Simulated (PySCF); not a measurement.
How long does PBE0 take for C3H7NO2Si?

C3H7NO2Si (SMILES CC(=O)OC=N[SiH3]) has 14 atoms, and is taken here as neutral and with spin multiplicity 1. An NMR calculation at the PBE0/pcSseg-1 level (161 basis functions) needed 22 s in PySCF, on 1 thread of an AMD EPYC 7B13 (Zen 3). Every run below took under a minute.

Neighbour distances include: Si–N 1.72 Å, C–O 1.19 to 1.37 Å, C–N 1.24 Å, C–C 1.50 Å. NMR calculations, run with PySCF 2.14.0 (with in-house routines). Settings: density fitting.

Method  Basis                     Mean C shielding (ppm)  Mean H shielding (ppm)  HOMO–LUMO gap (eV)  Wall time  Hardware                                        Notes
revPBE  pcSseg-1 (161 functions)  70.7                    27.59                   3.73                27 s       1 thread, AMD EPYC 7B13 (Zen 3)                 also field gradients and a triplet excitation
B97-2   6-31G (81 functions)      94.0                    28.86                   5.78                6.3 s      1 thread, Intel Xeon Platinum 8375C (Ice Lake)
PBE0    pcSseg-1 (161 functions)  71.5                    27.59                   6.27                22 s       1 thread, AMD EPYC 7B13 (Zen 3)                 also field gradients and fields on a grid

No ratio to revPBE/pcSseg-1 is drawn for B97-2/6-31G or PBE0/pcSseg-1, since the runs differ in hardware or settings.

Each time is the wall time of a single run on a host shared with other jobs, which makes it rough. Results belong to these settings; their convergence is not shown here.
